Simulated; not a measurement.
# GeH2Br at 6 levels of theory: results, times and hardware

GeH2Br has 4 atoms, and is taken here with a charge of +1 and with spin multiplicity 1. A run at the CCSD(T)/def2-TZVPP level (124 basis functions) finished in 7.5 s, on 2 threads of an Intel Xeon 6975P-C (Granite Rapids).

Neighbour distances: Ge–Br 2.57 Å, Br–H 1.44 Å, Ge–H 1.59 Å. Single points, run with an electronic-structure code. Settings: def2-TZVPP (124 functions). Each one ran with 2 threads of an Intel Xeon 6975P-C (Granite Rapids).

| Method | Energy (hartree) | Correlation energy (hartree) | HOMO–LUMO gap (eV) | Wall time | Notes |
| --- | --- | --- | --- | --- | --- |
| PBE-D4 | −4651.34793 | – | – | 0.80 s |  |
| r²SCAN-D4 | −4652.01539 | – | – | 1.6 s |  |
| B3LYP-D4 | −4652.13058 | – | – | 1.1 s |  |
| PBE0-D4 | −4651.48603 | – | 4.74 | 1.1 s |  |
| ωB97M-V | −4651.78267 | – | – | 2.9 s |  |
| CCSD(T) | −4649.19302 | −0.53524 | – | 7.5 s | 18 frozen orbitals |

On like hardware and at like settings, ωB97M-V took about 1.8 times as long as r²SCAN-D4, and CCSD(T) about 4.7 times.

The CCSD(T) run was launched with `dft run in.yaml --threads 2 --pin off --events-out ev --progress --plain --max-ram 4352MiB`.

Each time is the wall time of a single run on a host shared with other jobs, which makes it rough. The program was a development build of December 2026, and later builds may differ in speed. Unless noted, its times include a search for a lower state from other starts. Results belong to these settings; their convergence is not shown here.
